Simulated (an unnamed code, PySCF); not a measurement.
# What r²SCAN cost for C3H2ClF3O

C3H2ClF3O (SMILES FC(F)(Cl)C1(F)CO1) has 10 atoms, and is taken here as neutral and with spin multiplicity 1. An NMR calculation at the PBE0/pcSseg-1 level (153 basis functions) finished in PySCF, on 1 thread of an Arm Neoverse N1.

Neighbour distances include: C–Cl 1.78 Å, C–F 1.34 to 1.35 Å, C–O 1.36 to 1.41 Å, C–C 1.46 to 1.52 Å. Single points, run with the unnamed code. Hardware for each run: 2 threads of an Intel Xeon at 2.7 GHz.

| Method | Basis | Energy (hartree) | Wall time | Notes |
| --- | --- | --- | --- | --- |
| r²SCAN-D4 | def2-SVP (126 functions) | −949.65430 | 3.6 s | no search from other starts |
| HF | STO-3G (46 functions) | −935.87085 | 0.53 s |  |

No ratio is drawn from the two times, since the runs differ in settings.

Neighbour distances include: C–Cl 1.78 Å, C–F 1.34 to 1.35 Å, C–O 1.36 to 1.41 Å, C–C 1.46 to 1.52 Å. NMR calculation with field gradients, computed with PySCF 2.14.0 (with in-house routines). Settings: pcSseg-1 (153 functions); density fitting; PBE0. Result: mean C shielding 93.6 ppm, mean H shielding 28.63 ppm, HOMO–LUMO gap 9.34 eV.

The r²SCAN-D4/def2-SVP run was launched with `dft run input.yaml --threads 2 --pin off --max-ram 4350MiB --events-out events.jsonl --progress --plain --runs-dir runs`.

Each time is the wall time of a single run on a host shared with other jobs, which makes it rough. The times of the unnamed code are those of a development build of December 2026. Unless noted, its times include a search for a lower state from other starts. The results hold for the settings shown, and need not be converged.
